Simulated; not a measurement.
# The cost of calculations on Cu6Al2

Cu6Al2 has 8 atoms, and is taken here as neutral and with spin multiplicity 1. A run at the RPA@PBE/def2-SVP level (222 basis functions) took 23 s, on 4 threads of an Arm Neoverse V2, building on an earlier run. Every run below took under ten minutes.

Neighbour distances: Cu–Cu 2.33 to 2.57 Å, Cu–Al 2.31 to 2.70 Å. Single points, computed with an electronic-structure code. Each run used 4 threads of an Arm Neoverse V2.

| Method | Basis | Energy (hartree) | Correlation energy (hartree) | HOMO–LUMO gap (eV) | Dipole (D) | Wall time | Notes |
| --- | --- | --- | --- | --- | --- | --- | --- |
| PBE-D4 | def2-SVP (222 functions) | −10324.90841 | – | 0.87 | – | 8.5 s | no search from other starts; started from an earlier run |
| r²SCAN-D4 | def2-TZVP (344 functions) | −10328.12468 | – | 1.07 | 0.69 | 44 s | no search from other starts; started from an earlier run; also forces |
| HF | 6-31G (188 functions) | −10315.51754 | – | 5.14 | – | 10 s | no search from other starts |
| B3LYP-D4 | 6-31G (188 functions) | −10326.55494 | – | 1.70 | – | 18 s | no search from other starts |
| PBE0-D4 | def2-SVP (222 functions) | −10324.91557 | – | 2.09 | – | 17 s | no search from other starts; started from an earlier run |
| ωB97M-V | STO-3G (126 functions) | −10209.33258 | – | – | – | 6.6 min | no search from other starts |
| PBE-QIDH | def2-SVP (222 functions) | −10322.91781 | – | – | – | 26 s | 40 frozen orbitals; density fitting |
| MP2 | def2-SVP (222 functions) | −10318.05837 | −2.18486 | – | – | 18 s | 64 frozen orbitals; no search from other starts; started from an earlier run |
| RPA@PBE | def2-SVP (222 functions) | −10318.40778 | −2.78736 | – | – | 23 s | 64 frozen orbitals; no search from other starts; started from an earlier run |

With matching settings and hardware, B3LYP-D4/6-31G took about 1.8 times as long as HF/6-31G. No ratio to HF/6-31G is drawn for the other higher levels, since the runs differ in settings.

The RPA@PBE/def2-SVP run was launched with `dft run in.yaml --threads 4 --pin off --events-out ev --progress --plain --max-ram 6963MiB`.

Times are wall-clock times, each measured once on a shared host, where other jobs can slow it. The program was a development build of December 2026, and later builds may differ in speed. Unless noted, its times include a search for a lower state from other starts. The results hold for the settings shown, and need not be converged.
